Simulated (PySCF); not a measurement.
# The cost of calculations on ZnAlH3F2

ZnAlH3F2 has 7 atoms, and is taken here as neutral and with spin multiplicity 1. An NMR calculation at the PBE0/pcSseg-2 level (230 basis functions) took 44 s in PySCF, on 1 thread of an Arm Neoverse V2. Every run below took under a minute.

Neighbour distances include: Zn–Al 2.90 Å, Zn–F 1.97 Å, Al–F 1.82 Å, Zn–H 1.52 Å. TDDFT calculation with polarisability, computed with PySCF 2.14.0 (with in-house routines). Settings: def2-SVPD (128 functions); density fitting. CAM-B3LYP (6 singlets and 2 triplets) took 16 s on 1 thread of an Arm Neoverse V2. Result: lowest singlet excitation 6.88 eV, HOMO–LUMO gap 9.59 eV.

The geometry is the same as above. NMR calculation with field gradients, run with PySCF 2.14.0 (with in-house routines). Settings: pcSseg-2 (230 functions); density fitting. PBE0 took 44 s on 1 thread of an Arm Neoverse V2. Result: mean H shielding 27.01 ppm, HOMO–LUMO gap 7.43 eV.

Times are wall-clock times, each measured once on a host shared with other jobs, which makes it rough. Results belong to these settings; their convergence is not shown here.
